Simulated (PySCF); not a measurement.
# Timings for C5H11FSi: ωB97X-D and B3LYP

C5H11FSi (SMILES CC1CCC(F)[SiH2]1) has 18 atoms, and is taken here as neutral and with spin multiplicity 1. A run at the B3LYP/def2-TZVP level (289 basis functions) took 56 s in PySCF, on 1 thread of an Intel Xeon at 2.5 GHz. Every run below took under five minutes.

Neighbour distances include: Si–C 1.91 to 1.92 Å, C–F 1.40 Å, C–C 1.52 to 1.54 Å, Si–H 1.49 to 1.50 Å. NMR calculation, run with PySCF 2.14.0 (with in-house routines). Settings: pcSseg-1 (181 functions); density fitting; continuum solvent, chloroform. ωB97X-D took 76 s on 1 thread of an Intel Xeon at 2.5 GHz. Result: mean C shielding 144.7 ppm, mean H shielding 29.13 ppm, HOMO–LUMO gap 12.19 eV.

The geometry is the same as above. Single point, run with PySCF 2.14.0 (with in-house routines). Settings: def2-TZVP (289 functions); density fitting; continuum solvent, chloroform. B3LYP took 56 s on 1 thread of an Intel Xeon at 2.5 GHz. Result: energy −586.63757 hartree, HOMO–LUMO gap 7.87 eV, dipole 2.33 D.

Each time is the wall time of a single run on a shared host, where other jobs can slow it. Results belong to these settings; their convergence is not shown here.
